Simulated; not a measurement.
# C5H8Se at 2 levels of theory: results, times and hardware

C5H8Se (SMILES C=CC(=C)C[SeH]) has 14 atoms, and is taken here as neutral and with spin multiplicity 1. A run at the r²SCAN-D4/def2-SVP level (142 basis functions) took 1.7 s, on 4 threads of an Arm Neoverse V2. Every run below took under ten seconds.

Neighbour distances: C–Se 1.99 Å, C–C 1.33 to 1.49 Å, Se–H 1.44 Å, C–H 1.08 to 1.09 Å. Single points, computed with an electronic-structure code. Each run used 4 threads of an Arm Neoverse V2.
- r²SCAN-D4 (def2-SVP, 142 functions; no search from other starts): 1.7 s; energy −2596.28821 hartree
- HF (STO-3G, 51 functions): 0.22 s; energy −2565.15037 hartree

No ratio is drawn from the two times, since the runs differ in settings.

The r²SCAN-D4/def2-SVP run was launched with `dft run input.yaml --threads 4 --pin off --max-ram 7830MiB --events-out events.jsonl --progress --plain --runs-dir runs`.

Times are wall-clock times, each measured once on a shared host, where other jobs can slow it. The times of the program are those of a development build of December 2026. Unless noted, its times include a search for a lower state from other starts. Results belong to these settings; their convergence is not shown here.
